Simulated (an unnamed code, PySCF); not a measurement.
# C7H8 at 14 levels of theory: results, times and hardware

C7H8 (SMILES C1=CC2C=CC1C2) has 15 atoms, and is taken here as neutral and with spin multiplicity 1. A run at the CCSD(T)/def2-TZVPP level (329 basis functions) took 15 s in the unnamed code, on one NVIDIA H100 GPU and 2 threads of an AMD EPYC 7R13 (Zen 3).

Neighbour distances: C–C 1.33 to 1.55 Å, C–H 1.08 to 1.09 Å. Single points, run with the unnamed code. Each one ran with one NVIDIA H100 GPU and 2 threads of an AMD EPYC 7R13 (Zen 3).

| Method | Basis | Energy (hartree) | Correlation energy (hartree) | HOMO–LUMO gap (eV) | Dipole (D) | Wall time | Notes |
| --- | --- | --- | --- | --- | --- | --- | --- |
| BLYP-D4 | def2-TZVPP (329 functions) | −271.47272 | – | 4.08 | – | 2.6 s |  |
| revPBE-D4 | def2-TZVPP (329 functions) | −271.55108 | – | 4.14 | – | 2.9 s |  |
| B97M-V | def2-TZVPP (329 functions) | −271.59566 | – | 4.52 | – | 5.5 s |  |
| r²SCAN-D4 | def2-TZVPP (329 functions) | −271.41732 | – | 4.44 | 0.07 | 3.5 s | also forces |
| HSE06-D4 | def2-TZVPP (329 functions) | −271.24676 | – | 5.38 | – | 6.5 s |  |
| PBE0-D4 | def2-TZVPP (329 functions) | −271.26387 | – | 6.16 | – | 2.6 s |  |
| r²SCAN0-D4 | def2-TZVPP (329 functions) | −271.39357 | – | 6.36 | – | 2.8 s |  |
| B2PLYP | def2-TZVPP (329 functions) | −271.32987 | – | – | – | 7.0 s | 7 frozen orbitals |
| MP2 | def2-QZVPP (639 functions) | −270.96733 | −1.20791 | – | – | 8.0 s | 7 frozen orbitals |
| RPA@PBE | def2-TZVPP (329 functions) | −271.51653 | −1.83049 | – | – | 3.4 s | 7 frozen orbitals |
| CCSD(T) | def2-TZVPP (329 functions) | −270.98236 | −1.23436 | – | – | 15 s | 7 frozen orbitals |

No ratio to BLYP-D4/def2-TZVPP is drawn for the higher levels, because of different settings or a GPU on a shared host.

Neighbour distances at the start: C–C 1.35 to 1.56 Å, C–H 1.10 to 1.11 Å. Geometry optimisations, run with the unnamed code.

| Method | Basis | Energy (hartree) | Dipole (D) | Wall time | Hardware |
| --- | --- | --- | --- | --- | --- |
| PBE-D4 | def2-SVP (138 functions) | −270.94075 | 0.02 | 9.4 s | 4 threads, Arm Neoverse V2 |
| r²SCAN-D4 | def2-TZVP (265 functions) | −271.41429 | 0.05 | 57 s | 4 threads, Arm Neoverse N1 |
| B3LYP-D4 | def2-TZVP (265 functions) | −271.60225 | 0.06 | 69 s | 4 threads, Arm Neoverse N1 |

No ratio to PBE-D4/def2-SVP is drawn for r²SCAN-D4/def2-TZVP or B3LYP-D4/def2-TZVP, since the runs differ in hardware and settings.

Another geometry was used too. Neighbour distances: C–C 1.33 to 1.55 Å, C–H 1.08 to 1.09 Å. No bond of normal length joins C7H7 and H, which come within 1.63 Å. The geometry need not be a minimum. Single points, run with PySCF 2.14.0. Settings: 6-31G* (114 functions). Each one ran with 1 thread of an Intel Xeon at 2.7 GHz.

| Method | Energy (hartree) | HOMO–LUMO gap (eV) | Dipole (D) | Notes |
| --- | --- | --- | --- | --- |
| B3LYP | −271.39856 | 5.87 | 0.90 |  |
| B2PLYP | −271.07653 | – | – | 7 frozen orbitals |

With matching settings and hardware, B2PLYP took about as long as B3LYP.

The CCSD(T)/def2-TZVPP run was launched with `dft run in.yaml --threads 2 --pin off --events-out ev --progress --plain --max-ram 22528MiB --backend cuda --devices 0, --max-vram 18GiB`.

Each time is the wall time of a single run on a shared host, where other jobs can slow it. Other jobs may have used the GPU too. The times of the unnamed code are those of a development build of December 2026. Unless noted, its times include a search for a lower state from other starts. Results belong to these settings; their convergence is not shown here.
